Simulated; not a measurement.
# Timings for Zr9Cu20O15: PBE and r²SCAN

The system is an interface cell of composition Zr9Cu20O15. A relaxation of the atoms at the r²SCAN+rVV10 level (44 atoms, 12×12×1 k mesh) took 23 min, on 8 threads of an Intel Xeon 6975P-C (Granite Rapids).

Starting cell: 44 atoms, edges of 9.501, 3.591 and 26.745 Å, angles of 90°, 90° and 100.9°. Relaxation of the atoms, computed with an electronic-structure code. Further output: fields on a grid. Settings: plane waves to 500 eV with PAW (an earlier set); a 12×12×1 k mesh; no spin polarisation. r²SCAN+rVV10 took 23 min on 8 threads of an Intel Xeon 6975P-C (Granite Rapids). Result: no gap.

Another structure of this composition, at the start: 44 atoms, edges of 9.571, 3.617 and 26.938 Å, angles of 90°, 90° and 100.9°. Relaxation of the atoms, computed with an electronic-structure code. Settings: plane waves to 420 eV with PAW (an earlier set); a 10×10×1 k mesh; no spin polarisation. PBE took 44 s on one NVIDIA H100 GPU and 4 threads of an AMD EPYC 7R13 (Zen 3). Result: no gap.

The r²SCAN+rVV10 run was launched with `dft run input.yaml --threads 8 --pin off --max-ram 24576MiB --backend cpu --events-out ev --progress --plain --runs-dir out`.

Each time is the wall time of a single run on a shared host, where other jobs can slow it. Other jobs may have used the GPU too. The program was a development build of December 2026, and later builds may differ in speed. The results hold for the settings shown, and need not be converged.
